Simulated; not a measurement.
# What PBE and HSE06 cost for NbW17Se35

The system is a supercell of composition NbW17Se35 with a charge of +1 per cell. A run at the HSE06 level (53 atoms, 1×1×1 shifted k mesh) took 3.0 min, on one NVIDIA H100 GPU and 2 threads of an AMD EPYC 7R13 (Zen 3), building on an earlier run.

Cell: 53 atoms, edges of 9.750, 9.750 and 12.826 Å, angles of 90°, 90° and 120°, 19.92 Å³ per atom. Single points with forces, computed with an electronic-structure code. Settings: a 1×1×1 shifted k mesh; spin-polarised; total moment held. Hardware for each run: one NVIDIA H100 GPU and 2 threads of an AMD EPYC 7R13 (Zen 3).
- LDA (plane waves to 420 eV with PAW (an earlier set)): 26 s; gap 0.04 eV, largest force 0.529 eV/Å, net moment 2.00 μB
- PBE (plane waves to 550 eV with PAW (an earlier set)): 14 s; gap 0.07 eV, largest force 0.014 eV/Å, net moment 2.00 μB
- r²SCAN (plane waves to 500 eV with PAW (an earlier set)): 32 s; gap 0.12 eV, largest force 0.390 eV/Å, net moment 2.00 μB
- HSE06 (plane waves to 420 eV with PAW (an earlier set); started from an earlier run; also populations, field gradients and analysis of states): 3.0 min; largest force 0.586 eV/Å

No ratio to PBE is drawn for r²SCAN or HSE06, since the runs differ in settings. At one k point in this cell, the results of HSE06 may be off.

Times are wall-clock times, each measured once on a shared host, where other jobs can slow it. Other jobs may have used the GPU too. The program was a development build of December 2026, and later builds may differ in speed. With spin, its times can include a search for a lower state. Gaps lie between the cell's highest filled and lowest empty level on the k mesh. The 1×1×1 mesh is coarse, and a denser one would cost more. The results hold for the settings shown, and need not be converged.
